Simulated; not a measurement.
The cost of calculations on CH4BNSi

CH4BNSi (SMILES B#[Si]CN) has 8 atoms, and is taken here as neutral and with spin multiplicity 1. A run at the B3LYP-D4/def2-TZVPP level (191 basis functions) took 6.5 s, on 2 threads of an Arm Neoverse V1. Every run below took under a minute.

Neighbour distances include: Si–C 1.92 Å, B–Si 1.87 Å, C–N 1.45 Å, N–H 1.01 Å. Single points, run with an electronic-structure code. Settings: def2-TZVPP (191 functions). Hardware for each run: 2 threads of an Arm Neoverse V1.

Method     Energy (hartree)  HOMO–LUMO gap (eV)  Wall time
PBE-D4     −409.13464        –                   4.9 s
r²SCAN-D4  −409.32825        –                   8.5 s
B3LYP-D4   −409.46557        –                   6.5 s
PBE0-D4    −409.16022        1.63                5.5 s
ωB97M-V    −409.35033        –                   30 s

With matching settings and hardware, r²SCAN-D4 took about 1.7 times as long as PBE-D4, and ωB97M-V about 6.1 times.

The B3LYP-D4 run was launched with:
    dft run in.yaml --threads 2 --pin off --events-out ev --progress --plain --max-ram 4352MiB

Times are wall-clock times, each measured once on a host shared with other jobs, which makes it rough. The program was a development build of December 2026, and later builds may differ in speed. Unless noted, its times include a search for a lower state from other starts. Results belong to these settings; their convergence is not shown here.
